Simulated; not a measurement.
# How long does RPA@PBE take for Se5?

Se5 has 5 atoms, and is taken here with a charge of +1 and with spin multiplicity 2. A run at the RPA@PBE/def2-TZVP level (240 basis functions) finished in 12 s, on 4 threads of an AMD EPYC 7B13 (Zen 3), building on an earlier run.

Neighbour distances: Se–Se 2.33 to 2.37 Å. Single points, run with an electronic-structure code. Settings: def2-TZVP (240 functions); unrestricted; no search from other starts; started from an earlier run. Hardware for each run: 4 threads of an AMD EPYC 7B13 (Zen 3).

| Method | Energy (hartree) | Correlation energy (hartree) | Wall time | Notes |
| --- | --- | --- | --- | --- |
| PBE-D4 | −12005.81595 | – | 7.0 s | also forces |
| r²SCAN-D4 | −12007.52605 | – | 14 s |  |
| BHLYP-D4 | −12007.50773 | – | 18 s |  |
| PBE0-D4 | −12006.16714 | – | 15 s |  |
| r²SCANh-D4 | −12007.50302 | – | 21 s |  |
| MP2 | −12000.32006 | −1.31997 | 27 s | 45 frozen orbitals |
| RPA@PBE | −12000.84625 | −1.95959 | 12 s | 45 frozen orbitals |

No ratio to PBE-D4 is drawn for the higher levels, since the runs differ in settings.

The RPA@PBE run was launched with `dft run in.yaml --threads 4 --pin off --events-out ev --progress --plain --max-ram 4787MiB`.

Each time is the wall time of a single run on a shared host, where other jobs can slow it. The program was a development build of December 2026, and later builds may differ in speed. The results hold for the settings shown, and need not be converged.
